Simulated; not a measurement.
# Timings for Y32AgN32: PBEsol and HSE06

The system is a supercell of composition Y32AgN32 with a charge of +1 per cell. A run at the HSE06 level (65 atoms, 1×1×1 shifted k mesh) needed 28 s, on one NVIDIA GB300 GPU and 8 threads of an Arm Neoverse V2. Every run below took under a minute.

Cell: 65 atoms, edges of 9.713 Å, angles of 90°, 14.10 Å³ per atom. Single point with forces, populations and analysis of states, computed with an electronic-structure code. Settings: plane waves to 420 eV with PAW; a 1×1×1 shifted k mesh; no spin polarisation; symmetry off. HSE06 took 28 s on one NVIDIA GB300 GPU and 8 threads of an Arm Neoverse V2. Result: gap 2.38 eV, largest force 0.063 eV/Å.

Starting cell: 65 atoms, edges of 9.713 Å, angles of 90°, 14.10 Å³ per atom. Its atoms' positions may differ from those above. Relaxation of the atoms, run with an electronic-structure code. Further output: populations. Settings: plane waves to 420 eV with PAW; a 1×1×1 shifted k mesh; no spin polarisation; symmetry off. PBEsol took 9.1 s on one NVIDIA GB300 GPU and 8 threads of an Arm Neoverse V2. Result: gap 1.35 eV.

The HSE06 run was launched with `dft run in.yaml --threads 8 --pin off --max-ram 118750MiB --runs-dir r --events-out ev --progress --plain --backend cuda --devices 0,`.

Each time is the wall time of a single run on a shared host, where other jobs can slow it. Other jobs may have used the GPU too. The times of the program are those of a development build of December 2026. Gaps lie between the cell's highest filled and lowest empty level on the k mesh. Results belong to these settings; their convergence is not shown here.
